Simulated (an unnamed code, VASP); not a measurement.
# How long does r²SCAN take for WMoSe4?

The system is a crystal of composition WMoSe4. A relaxation of cell and atoms at the r²SCAN+rVV10 level (6 atoms, 6×6×6 k mesh) needed 17 min in VASP, with 1 MPI rank on an Intel Xeon (Emerald Rapids).

Starting cell: 6 atoms, space group F-43m, edges of 5.296 Å, angles of 60°, 17.51 Å³ per atom. Relaxation of cell and atoms, computed with VASP 6.6.1. Settings: plane waves to 550 eV with PAW (Mo_sv, Se, W_sv); a 6×6×6 k mesh; no spin polarisation. r²SCAN+rVV10 took 17 min with 1 MPI rank on an Intel Xeon (Emerald Rapids). Result: relaxed volume 18.00 Å³/atom, no gap.

The time of r²SCAN+rVV10 includes a first relaxation with PBE, which took 3.3 min.

Starting cell: 6 atoms, space group F-43m, edges of 6.007 Å, angles of 60°, 25.55 Å³ per atom. Relaxation of cell and atoms, run with the unnamed code. Further output: populations. Settings: plane waves to 420 eV with PAW; a 4×4×4 k mesh; spin-polarised. PBE result: relaxed volume 18.65 Å³/atom, no gap, net moment 0.13 μB.

Each step of the r²SCAN+rVV10 run was launched with `mpirun -np 1 vasp_std > vasp.out`.

Times are wall-clock times, each measured once on a host shared with other jobs, which makes it rough. Results belong to these settings; their convergence is not shown here.
